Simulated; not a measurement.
# Timings for AlBH2ClF: PBE, CCSD(T) and more

AlBH2ClF has 6 atoms, and is taken here as neutral and with spin multiplicity 1. A run at the CCSD(T)/def2-TZVPP level (174 basis functions) finished in 12 s, on 2 threads of an AMD EPYC 9R45 (Zen 5). Every run below took under a minute.

Neighbour distances include: Al–Cl 2.18 Å, Al–F 2.12 Å, Al–B 2.09 Å, F–H 0.95 Å. Single points, run with an electronic-structure code. Settings: def2-TZVPP (174 functions). Each one ran with 2 threads of an AMD EPYC 9R45 (Zen 5).

| Method | Energy (hartree) | Correlation energy (hartree) | HOMO–LUMO gap (eV) | Wall time | Notes |
| --- | --- | --- | --- | --- | --- |
| PBE-D4 | −828.08626 | – | – | 0.75 s |  |
| r²SCAN-D4 | −828.42465 | – | – | 1.4 s |  |
| B3LYP-D4 | −828.59399 | – | – | 0.90 s |  |
| PBE0-D4 | −828.14508 | – | 2.51 | 0.95 s |  |
| ωB97M-V | −828.46115 | – | – | 2.6 s |  |
| CCSD(T) | −827.40570 | −0.69241 | – | 12 s | 12 frozen orbitals |

With matching settings and hardware, ωB97M-V took about 1.9 times as long as r²SCAN-D4, and CCSD(T) about 8.2 times. No ratio to r²SCAN-D4 is drawn for B3LYP-D4 or PBE0-D4, because of a very short run.

The CCSD(T) run was launched with `dft run in.yaml --threads 2 --pin off --events-out ev --progress --plain --max-ram 4352MiB`.

Times are wall-clock times, each measured once on a host shared with other jobs, which makes it rough. The program was a development build of December 2026, and later builds may differ in speed. Unless noted, its times include a search for a lower state from other starts. The results hold for the settings shown, and need not be converged.
